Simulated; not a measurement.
# C4H14Cl4N2Zr: results and run times by method

C4H14Cl4N2Zr has 25 atoms, and is taken here as neutral and with spin multiplicity 3, which need not be its ground state. A run at the PBE0-D4/def2-TZVP level (458 basis functions) took 5.6 min, on 6 threads of an Intel Xeon at 2.5 GHz. Every run below took under ten minutes.

Neighbour distances include: Zr–Cl 2.37 to 2.44 Å, Zr–N 2.49 Å, C–N 1.47 to 1.48 Å, N–H 1.02 to 1.03 Å. Single points, computed with an electronic-structure code. Settings: def2-TZVP (458 functions); unrestricted; no search from other starts; core potential. Hardware for each run: 6 threads of an Intel Xeon at 2.5 GHz.

| Method | Energy (hartree) | Wall time | Notes |
| --- | --- | --- | --- |
| PBE-D4 | −2157.47971 | 1.8 min | started from an earlier run |
| r²SCAN-D4 | −2158.30737 | 3.9 min | started from an earlier run |
| PBE0-D4 | −2157.62602 | 5.6 min |  |

No ratio to PBE-D4 is drawn for r²SCAN-D4 or PBE0-D4, because of different settings or a start from an earlier run.

The PBE0-D4 run was launched with `dft run in.yaml --threads 6 --pin off --events-out ev --progress --plain --max-ram 7833MiB`.

Each time is the wall time of a single run on a host shared with other jobs, which makes it rough. The program was a development build of December 2026, and later builds may differ in speed. The results hold for the settings shown, and need not be converged.
